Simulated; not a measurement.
# What PBE and PBE0 cost for CH8AlNOSi

CH8AlNOSi has 13 atoms, and is taken here as neutral and with spin multiplicity 1. A geometry optimisation at the PBE0/def2-SVP level (118 basis functions) took 30 s, on 2 threads of an AMD EPYC 9R45 (Zen 5). Every run below took under a minute.

Neighbour distances at the start include: Al–Si 2.81 Å, Si–O 1.71 Å, Al–O 1.76 Å, Al–N 1.93 Å. Geometry optimisations, computed with an electronic-structure code. Settings: def2-SVP (118 functions).
- PBE-D4: 32 s on 4 threads of an Arm Neoverse V1; energy −704.13080 hartree, dipole 1.72 D
- PBE0: 30 s on 2 threads of an AMD EPYC 9R45 (Zen 5); energy −704.19365 hartree, dipole 1.56 D

No cost ratio is given, since the runs differ in hardware and settings.

The PBE0 run was launched with `dft run input.yaml --threads 2 --pin off --max-ram 3072MiB --backend cpu --events-out ev --progress --plain --runs-dir out`.

Times are wall-clock times, each measured once on a host shared with other jobs, which makes it rough. The times of the program are those of a development build of December 2026. Unless noted, its times include a search for a lower state from other starts. Results belong to these settings; their convergence is not shown here.
